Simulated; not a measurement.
# B2H2O2F4: results and run times by method

B2H2O2F4 (SMILES [OH2+][B-](F)(F)[O+]=[B-](F)F) has 10 atoms, and is taken here as neutral and with spin multiplicity 1. A run at the r²SCAN-D4/def2-SVP level (122 basis functions) finished in 2.9 s, on 2 threads of an Arm Neoverse V1. Every run below took under ten seconds.

Neighbour distances: B–F 1.32 to 1.35 Å, B–O 1.30 to 1.81 Å, O–H 0.97 Å. Single points, run with an electronic-structure code. Each one ran with 2 threads of an Arm Neoverse V1.

| Method | Basis | Energy (hartree) | HOMO–LUMO gap (eV) | Wall time | Notes |
| --- | --- | --- | --- | --- | --- |
| r²SCAN-D4 | def2-SVP (122 functions) | −600.35341 | 8.89 | 2.9 s | no search from other starts |
| HF | STO-3G (42 functions) | −590.09213 | – | 0.26 s |  |

No ratio is drawn from the two times, since the runs differ in settings.

The r²SCAN-D4/def2-SVP run was launched with `dft run input.yaml --threads 2 --pin off --max-ram 5220MiB --events-out events.jsonl --progress --plain --runs-dir runs`.

Times are wall-clock times, each measured once on a host shared with other jobs, which makes it rough. The program was a development build of December 2026, and later builds may differ in speed. Unless noted, its times include a search for a lower state from other starts. Results belong to these settings; their convergence is not shown here.
